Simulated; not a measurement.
What LDA and CCSD(T) cost for C6H11NSi

C6H11NSi (SMILES C=C[Si](N)(C=C)C=C) has 19 atoms, and is taken here as neutral and with spin multiplicity 1. A run at the CCSD(T)/def2-TZVPP level (413 basis functions) finished in 23 s, on one NVIDIA H100 GPU and 4 threads of an AMD EPYC 7R13 (Zen 3). Every run below took under a minute.

Neighbour distances include: Si–N 1.72 Å, Si–C 1.86 to 1.87 Å, C–C 1.33 Å, N–H 1.01 Å. Single points, run with an electronic-structure code. Hardware for each run: one NVIDIA H100 GPU and 4 threads of an AMD EPYC 7R13 (Zen 3).

Method     Basis                       Energy (hartree)  Correlation energy (hartree)  HOMO–LUMO gap (eV)  Dipole (D)  Wall time  Notes
LDA        def2-TZVPP (413 functions)  −575.77788        –                             4.15                –           6.5 s
BLYP-D4    def2-TZVPP (413 functions)  −579.50487        –                             4.26                –           7.0 s
B97M-V     def2-TZVPP (413 functions)  −579.53174        –                             4.84                –           9.5 s
r²SCAN-D4  def2-TZVPP (413 functions)  −579.40438        –                             4.70                0.81        8.0 s      also forces
HSE06-D4   def2-TZVPP (413 functions)  −579.11312        –                             5.80                –           9.0 s
PBE0-D4    def2-TZVPP (413 functions)  −579.13777        –                             6.58                –           7.0 s
ωB97X-V    def2-TZVPP (413 functions)  −579.47226        –                             11.20               –           8.0 s
PBE-QIDH   def2-TZVPP (413 functions)  −578.99386        –                             –                   –           8.0 s      12 frozen orbitals
MP2        def2-QZVPP (799 functions)  −578.51120        −1.38358                      –                   –           11 s       12 frozen orbitals
RPA@PBE    def2-TZVPP (413 functions)  −579.17723        −2.15202                      –                   –           6.5 s      12 frozen orbitals
CCSD(T)    def2-TZVPP (413 functions)  −578.53317        −1.42765                      –                   –           23 s       12 frozen orbitals

No ratio to LDA/def2-TZVPP is drawn for the higher levels, because of different settings or a GPU on a shared host.

The CCSD(T)/def2-TZVPP run was launched with:
    dft run in.yaml --threads 4 --pin off --events-out ev --progress --plain --max-ram 66560MiB --backend cuda --devices 0, --max-vram 37GiB

Times are wall-clock times, each measured once on a host shared with other jobs, which makes it rough. Other jobs may have used the GPU too. The times of the program are those of a development build of December 2026. Unless noted, its times include a search for a lower state from other starts. The results hold for the settings shown, and need not be converged.
